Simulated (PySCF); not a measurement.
# C6H10S2 at 2 levels of theory: results, times and hardware

C6H10S2 (SMILES C1SCC(C2CC2)S1) has 18 atoms, and is taken here as neutral and with spin multiplicity 1. An NMR calculation at the HSE06/pcSseg-1 level (200 basis functions) needed 45 s in PySCF, on 1 thread of an Intel Xeon Platinum 8581C (Emerald Rapids). Every run below took under a minute.

Neighbour distances: C–S 1.81 to 1.84 Å, C–C 1.50 to 1.52 Å, C–H 1.08 to 1.09 Å. NMR calculations, run with PySCF 2.14.0 (with in-house routines). Settings: pcSseg-1 (200 functions); density fitting. Each run used 1 thread of an Intel Xeon Platinum 8581C (Emerald Rapids).

| Method | Mean C shielding (ppm) | Mean H shielding (ppm) | HOMO–LUMO gap (eV) | Wall time |
| --- | --- | --- | --- | --- |
| revPBE | 148.6 | 29.66 | 4.31 | 33 s |
| HSE06 | 154.0 | 29.70 | 5.72 | 45 s |

At the same numerical settings on the same kind of machine, HSE06 took about 1.3 times as long as revPBE.

Times are wall-clock times, each measured once on a host shared with other jobs, which makes it rough. The results hold for the settings shown, and need not be converged.
